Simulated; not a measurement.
# AlGeH2BrF2: results and run times by method

AlGeH2BrF2 (SMILES [F][AlH-]1[F+][GeH-][Br+]1) has 7 atoms, and is taken here as neutral and with spin multiplicity 1. A run at the CCSD(T)/def2-SVP level (120 basis functions) needed 22 s, on 2 threads of an Intel Xeon Platinum 8259CL (Cascade Lake).

Neighbour distances include: Ge–Br 2.60 Å, Al–Br 2.45 Å, Ge–F 2.03 Å, Al–F 1.66 to 1.79 Å. Single points, run with an electronic-structure code. Hardware for each run: 2 threads of an Intel Xeon Platinum 8259CL (Cascade Lake).

| Method | Basis | Energy (hartree) | Correlation energy (hartree) | HOMO–LUMO gap (eV) | Dipole (D) | Wall time | Notes |
| --- | --- | --- | --- | --- | --- | --- | --- |
| PBE0 | def2-TZVPD (252 functions) | −5093.90936 | – | 5.38 | 2.95 | 16 s | also forces |
| MP2 | def2-TZVPP (228 functions) | −5091.14222 | −1.09561 | – | – | 10 s | 25 frozen orbitals |
| CCSD(T) | def2-SVP (120 functions) | −5090.04550 | −0.91868 | – | – | 22 s | 25 frozen orbitals |

No ratio to PBE0/def2-TZVPD is drawn for MP2/def2-TZVPP or CCSD(T)/def2-SVP, since the runs differ in settings.

The CCSD(T)/def2-SVP run was launched with `dft run input.yaml --threads 2 --pin off --max-ram 4350MiB --events-out events.jsonl --progress --plain --runs-dir runs`.

Each time is the wall time of a single run on a shared host, where other jobs can slow it. The times of the program are those of a development build of December 2026. Unless noted, its times include a search for a lower state from other starts. The results hold for the settings shown, and need not be converged.
